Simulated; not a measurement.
# C4H4Sn at 11 levels of theory: results, times and hardware

C4H4Sn (SMILES C#[C][SnH2][C]#C) has 9 atoms, and is taken here as neutral and with spin multiplicity 1. A run at the CCSD(T)/def2-TZVPP level (230 basis functions) took 2.2 min, on 4 threads of an Arm Neoverse V1.

Neighbour distances: Sn–C 2.08 Å, C–C 1.21 Å, Sn–H 1.70 Å, C–H 1.07 Å. Single points, run with an electronic-structure code. Settings: core potential. Each run used 4 threads of an Arm Neoverse V1.

| Method | Basis | Energy (hartree) | Correlation energy (hartree) | HOMO–LUMO gap (eV) | Dipole (D) | Wall time | Notes |
| --- | --- | --- | --- | --- | --- | --- | --- |
| LDA | def2-TZVPP (230 functions) | −367.23225 | – | 5.79 | – | 1.1 s |  |
| BLYP-D4 | def2-TZVPP (230 functions) | −368.93295 | – | 5.83 | – | 1.8 s |  |
| B97M-V | def2-TZVPP (230 functions) | −369.03795 | – | 6.32 | – | 7.5 s |  |
| r²SCAN-D4 | def2-TZVPP (230 functions) | −369.01112 | – | 6.33 | 0.12 | 3.8 s | also forces |
| HSE06-D4 | def2-TZVPP (230 functions) | −368.82814 | – | 7.18 | – | 2.6 s |  |
| LC-ωPBE | def2-TZVPP (230 functions) | −368.93516 | – | 12.86 | – | 2.2 s |  |
| PBE0-D4 | def2-TZVPP (230 functions) | −368.83934 | – | 7.96 | – | 2.3 s |  |
| PBE-QIDH | def2-TZVPP (230 functions) | −368.61526 | – | – | – | 4.8 s | 8 frozen orbitals |
| MP2 | def2-QZVPP (430 functions) | −368.24968 | −1.17354 | – | – | 15 s | 8 frozen orbitals |
| RPA@PBE | def2-TZVPP (230 functions) | −368.44005 | −1.42708 | – | – | 4.7 s | 8 frozen orbitals |
| CCSD(T) | def2-TZVPP (230 functions) | −368.05403 | −0.98569 | – | – | 2.2 min | 8 frozen orbitals |

With matching settings and hardware, PBE-QIDH/def2-TZVPP took about 4.5 times as long as LDA/def2-TZVPP, RPA@PBE/def2-TZVPP about 4.4 times and CCSD(T)/def2-TZVPP about 120 times. No ratio to LDA/def2-TZVPP is drawn for r²SCAN-D4/def2-TZVPP or MP2/def2-QZVPP, since the runs differ in settings.

The CCSD(T)/def2-TZVPP run was launched with `dft run in.yaml --threads 4 --pin off --events-out ev --progress --plain --max-ram 10444MiB`.

Each time is the wall time of a single run on a host shared with other jobs, which makes it rough. The program was a development build of December 2026, and later builds may differ in speed. Unless noted, its times include a search for a lower state from other starts. The results hold for the settings shown, and need not be converged.
